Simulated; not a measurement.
# CH7N3Si2 at 3 levels of theory: results, times and hardware

CH7N3Si2 (SMILES N#C[SiH](N)N[SiH3]) has 13 atoms, and is taken here as neutral and with spin multiplicity 1. A run at the CCSD(T)/def2-SVP level (127 basis functions) finished in 8.1 s, on 2 threads of an Intel Xeon 6975P-C (Granite Rapids). Every run below took under ten seconds.

Neighbour distances include: Si–N 1.72 to 1.76 Å, Si–C 1.88 Å, C–N 1.17 Å, Si–H 1.49 Å. Single points, computed with an electronic-structure code. Each one ran with 2 threads of an Intel Xeon 6975P-C (Granite Rapids).

| Method | Basis | Energy (hartree) | Correlation energy (hartree) | Wall time | Notes |
| --- | --- | --- | --- | --- | --- |
| MP2 | def2-TZVPP (306 functions) | −784.37064 | −1.00488 | 8.4 s | 14 frozen orbitals |
| CCSD(T) | def2-SVP (127 functions) | −783.79771 | −0.89083 | 8.1 s | 14 frozen orbitals |

No cost ratio is given, since the runs differ in settings.

Another geometry was used too. Neighbour distances include: Si–N 1.72 to 1.74 Å, Si–C 1.88 Å, C–N 1.15 Å, Si–H 1.46 to 1.47 Å. Single point, run with an electronic-structure code. Settings: def2-SVP (127 functions); no search from other starts. r²SCAN-D4 took 1.5 s on 2 threads of an Intel Xeon 6975P-C (Granite Rapids). Result: energy −785.11444 hartree, HOMO–LUMO gap 5.57 eV.

The CCSD(T)/def2-SVP run was launched with `dft run input.yaml --threads 2 --pin off --max-ram 5220MiB --events-out events.jsonl --progress --plain --runs-dir runs`.

Times are wall-clock times, each measured once on a host shared with other jobs, which makes it rough. The times of the program are those of a development build of December 2026. Unless noted, its times include a search for a lower state from other starts. Results belong to these settings; their convergence is not shown here.
